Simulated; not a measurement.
CH7PSSi at 11 levels of theory: results, times and hardware

CH7PSSi (SMILES C[SiH2]SP) has 11 atoms, and is taken here as neutral and with spin multiplicity 1. A run at the CCSD(T)/def2-TZVPP level (255 basis functions) needed 94 s, on 4 threads of an Arm Neoverse V2. Every run below took under five minutes.

Neighbour distances include: P–S 2.12 Å, Si–S 2.14 Å, Si–C 1.86 Å, P–H 1.42 Å. Single points, computed with an electronic-structure code. Each run used 4 threads of an Arm Neoverse V2.

Method      Basis                       Energy (hartree)  Correlation energy (hartree)  HOMO–LUMO gap (eV)  Dipole (D)  Wall time  Notes
LDA         def2-TZVPP (255 functions)  −1067.23247       –                             4.64                –           1.2 s
revPBE-D4   def2-TZVPP (255 functions)  −1071.26151       –                             4.82                –           1.9 s
B97M-V      def2-TZVPP (255 functions)  −1071.18554       –                             5.41                –           9.5 s
r²SCAN-D4   def2-TZVPP (255 functions)  −1071.34057       –                             5.30                1.74        4.9 s      also forces
HSE06-D4    def2-TZVPP (255 functions)  −1070.98615       –                             6.11                –           3.3 s
PBE0-D4     def2-TZVPP (255 functions)  −1071.01064       –                             6.88                –           3.0 s
r²SCANh-D4  def2-TZVPP (255 functions)  −1071.33462       –                             6.07                –           5.5 s
B2PLYP      def2-TZVPP (255 functions)  −1071.02711       –                             –                   –           5.0 s      16 frozen orbitals
MP2         def2-QZVPP (477 functions)  −1069.95903       −0.68805                      –                   –           19 s       16 frozen orbitals
RPA@PBE     def2-TZVPP (255 functions)  −1070.32788       −1.14560                      –                   –           4.0 s      16 frozen orbitals
CCSD(T)     def2-TZVPP (255 functions)  −1069.97231       −0.73359                      –                   –           94 s       16 frozen orbitals

On like hardware and at like settings, B2PLYP/def2-TZVPP took about 4.1 times as long as LDA/def2-TZVPP, RPA@PBE/def2-TZVPP about 3.3 times and CCSD(T)/def2-TZVPP about 78 times. No ratio to LDA/def2-TZVPP is drawn for r²SCAN-D4/def2-TZVPP or MP2/def2-QZVPP, since the runs differ in settings.

The CCSD(T)/def2-TZVPP run was launched with:
    dft run in.yaml --threads 4 --pin off --events-out ev --progress --plain --max-ram 10444MiB

Times are wall-clock times, each measured once on a host shared with other jobs, which makes it rough. The times of the program are those of a development build of December 2026. Unless noted, its times include a search for a lower state from other starts. Results belong to these settings; their convergence is not shown here.
